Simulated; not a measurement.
CH3GeNO: results and run times by method

CH3GeNO (SMILES O=C=[N][GeH3]) has 7 atoms, and is taken here as neutral and with spin multiplicity 1. A run at the CCSD(T)/def2-QZVPP level (350 basis functions) needed 11 s, on one NVIDIA H100 GPU and 2 threads of an AMD EPYC 7R13 (Zen 3). Every run below took under a minute.

Neighbour distances: Ge–N 1.83 Å, C–O 1.17 Å, C–N 1.20 Å, Ge–H 1.53 Å. Single points, computed with an electronic-structure code.

Method     Basis                       Energy (hartree)  Correlation energy (hartree)  HOMO–LUMO gap (eV)  Dipole (D)  Wall time  Hardware                                            Notes
LDA        def2-TZVPP (183 functions)  −2242.47740       –                             6.05                –           0.90 s     2 threads, AMD EPYC 7R13 (Zen 3)
revPBE-D4  def2-TZVPP (183 functions)  −2246.78433       –                             6.18                –           1.4 s      2 threads, AMD EPYC 7R13 (Zen 3)
B97M-V     def2-TZVPP (183 functions)  −2246.56241       –                             6.74                –           5.0 s      2 threads, AMD EPYC 7R13 (Zen 3)
r²SCAN-D4  def2-TZVPP (183 functions)  −2246.88233       –                             6.78                2.81        3.0 s      2 threads, AMD EPYC 7R13 (Zen 3)                    also forces
HSE06-D4   def2-TZVPP (183 functions)  −2246.51960       –                             7.64                –           2.3 s      2 threads, AMD EPYC 7R13 (Zen 3)
PBE0-D4    def2-TZVPP (183 functions)  −2246.52741       –                             8.42                –           1.9 s      2 threads, AMD EPYC 7R13 (Zen 3)
ωB97X-V    def2-TZVPP (183 functions)  −2246.72975       –                             12.82               –           5.5 s      2 threads, AMD EPYC 7R13 (Zen 3)
B2PLYP     def2-TZVPP (183 functions)  −2246.48993       –                             –                   –           3.8 s      2 threads, AMD EPYC 7R13 (Zen 3)                    12 frozen orbitals
RPA@PBE    def2-TZVPP (183 functions)  −2245.60692       −1.28212                      –                   –           3.9 s      2 threads, AMD EPYC 7R13 (Zen 3)                    12 frozen orbitals
CCSD(T)    def2-TZVPP (183 functions)  −2245.26103       −0.86949                      –                   –           3.8 s      1 × NVIDIA H100 + 2 threads, AMD EPYC 7R13 (Zen 3)  12 frozen orbitals
CCSD(T)    def2-QZVPP (350 functions)  −2245.59680       −1.15554                      –                   –           11 s       1 × NVIDIA H100 + 2 threads, AMD EPYC 7R13 (Zen 3)  12 frozen orbitals

At the same numerical settings on the same kind of machine, B97M-V/def2-TZVPP took about 3.6 times as long as revPBE-D4/def2-TZVPP, PBE0-D4/def2-TZVPP about 1.4 times and B2PLYP/def2-TZVPP about 2.7 times. No ratio to revPBE-D4/def2-TZVPP is drawn for some of the others, because of different hardware or settings or possibly different loads on the hosts.

Another geometry was used too. Neighbour distances: Ge–N 1.78 Å, C–O 1.16 Å, C–N 1.19 Å, Ge–H 1.49 Å. Single point with forces, computed with an electronic-structure code. Settings: STO-6G (36 functions). CCSDT (12 frozen orbitals) took 13 s on 1 thread of an Intel Xeon at 2.7 GHz. Result: energy −2232.87511 hartree, correlation energy −0.26061 hartree.

Another geometry was used too. Neighbour distances: Ge–N 1.82 Å, C–O 1.18 Å, C–N 1.20 Å, Ge–H 1.53 Å. Single points, run with an electronic-structure code. Settings: def2-TZVP (159 functions); no search from other starts; started from an earlier run. Each one ran with 4 threads of an Intel Xeon Platinum 8581C (Emerald Rapids).

Method   Energy (hartree)  Correlation energy (hartree)  HOMO–LUMO gap (eV)  Wall time  Notes
BLYP-D4  −2247.00923       –                             6.20                0.75 s
MP2      −2245.20678       −0.81737                      –                   0.85 s     12 frozen orbitals

No ratio is drawn from the two times, because of a start from an earlier run.

The CCSD(T)/def2-QZVPP run was launched with:
    dft run in.yaml --threads 2 --pin off --events-out ev --progress --plain --max-ram 22528MiB --backend cuda --devices 0, --max-vram 18GiB

Times are wall-clock times, each measured once on a shared host, where other jobs can slow it. Other jobs may have used the GPU too. The times of the program are those of a development build of December 2026. Unless noted, its times include a search for a lower state from other starts. The results hold for the settings shown, and need not be converged.
